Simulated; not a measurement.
# Timings for C7H7F: HF and r²SCAN

C7H7F (SMILES C=C1C=CC=C1CF) has 15 atoms, and is taken here as neutral and with spin multiplicity 1. A run at the r²SCAN-D4/def2-SVP level (147 basis functions) needed 2.0 s, on 4 threads of an Arm Neoverse V1. Every run below took under ten seconds.

Neighbour distances: C–F 1.38 Å, C–C 1.33 to 1.49 Å, C–H 1.07 to 1.10 Å. Single points, computed with an electronic-structure code. Hardware for each run: 4 threads of an Arm Neoverse V1.
- r²SCAN-D4 (def2-SVP, 147 functions; no search from other starts): 2.0 s; energy −370.25820 hartree
- HF (STO-3G, 47 functions): 0.20 s; energy −363.85046 hartree

No cost ratio is given, since the runs differ in settings.

The r²SCAN-D4/def2-SVP run was launched with `dft run input.yaml --threads 4 --pin off --max-ram 7830MiB --events-out events.jsonl --progress --plain --runs-dir runs`.

Times are wall-clock times, each measured once on a shared host, where other jobs can slow it. The times of the program are those of a development build of December 2026. Unless noted, its times include a search for a lower state from other starts. Results belong to these settings; their convergence is not shown here.
